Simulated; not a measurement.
# How long does PBE0 take for Ga7N7H20?

Ga7N7H20 has 34 atoms, and is taken here as neutral and with spin multiplicity 1. A run at the PBE0-D4/def2-TZVP level (673 basis functions) needed 17 s, on one NVIDIA H100 GPU and 2 threads of an AMD EPYC 7R13 (Zen 3), building on an earlier run.

Neighbour distances: Ga–N 1.94 to 2.09 Å, Ga–H 1.57 to 1.59 Å, N–H 1.03 Å. Single point, run with an electronic-structure code. Settings: def2-TZVP (673 functions); no search from other starts; density fitting; started from an earlier run. PBE0-D4 took 17 s on one NVIDIA H100 GPU and 2 threads of an AMD EPYC 7R13 (Zen 3). Result: energy −13867.67875 hartree, HOMO–LUMO gap 5.91 eV.

A busy host probably lengthened the run of PBE0-D4.

Neighbour distances at the start: Ga–N 1.91 to 2.11 Å, Ga–H 1.53 to 1.56 Å, N–H 1.03 Å. Geometry optimisation, run with an electronic-structure code. Settings: def2-SVP (422 functions); no search from other starts; density fitting. PBE-D4 took 42 s on one NVIDIA H100 GPU and 2 threads of an AMD EPYC 7R13 (Zen 3). Result: energy −13865.19249 hartree, HOMO–LUMO gap 4.17 eV, dipole 12.32 D.

The PBE0-D4/def2-TZVP run was launched with `dft run in.yaml --threads 2 --pin off --events-out ev --progress --plain --max-ram 32768MiB --backend cuda --devices 0, --max-vram 18GiB`.

Each time is the wall time of a single run on a shared host, where other jobs can slow it. Other jobs may have used the GPU too. The program was a development build of December 2026, and later builds may differ in speed. The results hold for the settings shown, and need not be converged.
